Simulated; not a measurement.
# GeSiH2F: results and run times by method

GeSiH2F has 5 atoms, and is taken here with a charge of +1 and with spin multiplicity 1. A run at the CCSD(T)/def2-TZVPP level (149 basis functions) finished in 18 s, on 1 thread of an Intel Xeon 6975P-C (Granite Rapids).

Neighbour distances: Ge–Si 2.41 Å, Si–F 1.61 Å, Ge–H 1.79 Å, Si–H 1.50 Å. Single points, computed with an electronic-structure code. Each one ran with 1 thread of an Intel Xeon 6975P-C (Granite Rapids).

| Method | Basis | Energy (hartree) | Correlation energy (hartree) | HOMO–LUMO gap (eV) | Wall time | Notes |
| --- | --- | --- | --- | --- | --- | --- |
| PBE0 | def2-TZVPD (155 functions) | −2466.82572 | – | 3.66 | 3.6 s | also forces |
| CCSD(T) | def2-TZVPP (149 functions) | −2465.30663 | −0.61503 | – | 18 s | 15 frozen orbitals |

No ratio is drawn from the two times, since the runs differ in settings.

Another geometry was used too. Neighbour distances: Ge–Si 2.50 Å, Si–F 1.60 Å, Ge–H 1.61 Å, Si–H 1.47 Å. Single point, computed with an electronic-structure code. Settings: def2-SVP (74 functions); no search from other starts. r²SCAN-D4 took 0.95 s on 1 thread of an Intel Xeon 6975P-C (Granite Rapids). Result: energy −2466.72027 hartree, HOMO–LUMO gap 2.96 eV.

The CCSD(T)/def2-TZVPP run was launched with `dft run input.yaml --threads 1 --pin off --max-ram 2610MiB --events-out events.jsonl --progress --plain --runs-dir runs`.

Times are wall-clock times, each measured once on a host shared with other jobs, which makes it rough. The times of the program are those of a development build of December 2026. Unless noted, its times include a search for a lower state from other starts. The results hold for the settings shown, and need not be converged.
